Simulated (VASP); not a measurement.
# Timings for TiCdH3: PBE and PBE0

The system is a crystal of composition TiCdH3. A run at the PBE0 level (10 atoms, 3×3×3 k mesh) finished in 17 min in VASP, with 1 MPI rank on an AMD EPYC 7R13 (Zen 3).

Cell: 10 atoms, space group R-3, edges of 5.134, 5.134 and 5.694 Å, angles of 116.8°, 116.8° and 60°, 11.10 Å³ per atom. Single points with forces and stress, run with VASP 6.6.1. Settings: no spin polarisation.

| Method | Basis | k mesh | Gap (eV) | Pressure (GPa) | Largest force (eV/Å) | Wall time | Hardware | Notes |
| --- | --- | --- | --- | --- | --- | --- | --- | --- |
| PBE | PAW (Cd, H, Ti_sv), 520 eV | 6×6×6 | none | 1.9 | 2.419 | 3.0 min | 1 MPI rank, Intel Xeon Platinum 8375C (Ice Lake) |  |
| PBE0 | PAW (Cd, H, Ti_sv), 400 eV | 3×3×3 | 0.90 | −1.7 | 2.476 | 17 min | 1 MPI rank, AMD EPYC 7R13 (Zen 3) | PRECFOCK = Fast |

No ratio is drawn from the two times, since the runs differ in hardware and settings. The forces show that the atoms are well away from equilibrium. The time of PBE0 includes a first step with PBE, which took 20 s. A busy host probably lengthened the run of PBE0.

Each step of the PBE0 run was launched with `mpirun -np 1 vasp_std > vasp.out`.

Times are wall-clock times, each measured once on a host shared with other jobs, which makes it rough. Gaps are read on the k mesh, which can miss the band edges. The results hold for the settings shown, and need not be converged.
